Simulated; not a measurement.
What PBE and CCSD(T) cost for LiBr

LiBr (SMILES [Br-].[Li+]) has 2 atoms, and is taken here as neutral and with spin multiplicity 1. A run at the CCSD(T)/def2-TZVPPD level (79 basis functions) took 0.80 s, on 2 threads of an Arm Neoverse V2.

No bond of normal length joins Li and Br, which come within 4.34 Å. Single points, computed with an electronic-structure code. Settings: def2-TZVPPD (79 functions). Each run used 2 threads of an Arm Neoverse V2.

Method     Energy (hartree)  Correlation energy (hartree)  HOMO–LUMO gap (eV)  Wall time  Notes
PBE-D4     −2581.24660       –                             –                   1.5 s
r²SCAN-D4  −2581.63673       –                             –                   1.2 s
B3LYP-D4   −2581.69515       –                             –                   1.4 s
PBE0-D4    −2581.33628       –                             1.53                0.60 s
ωB97M-V    −2581.50215       –                             –                   2.0 s
CCSD(T)    −2580.18737       −0.33531                      –                   0.80 s     9 frozen orbitals

At the same numerical settings on the same kind of machine, r²SCAN-D4 took about 0.80 times as long as PBE-D4, and ωB97M-V about 1.3 times. A ratio under one can come from fewer iterations or a quieter host. No ratio to PBE-D4 is drawn for PBE0-D4 or CCSD(T), because of a very short run.

The CCSD(T) run was launched with:
    dft run in.yaml --threads 2 --pin off --events-out ev --progress --plain --max-ram 5222MiB

Each time is the wall time of a single run on a shared host, where other jobs can slow it. The program was a development build of December 2026, and later builds may differ in speed. Unless noted, its times include a search for a lower state from other starts. The results hold for the settings shown, and need not be converged.
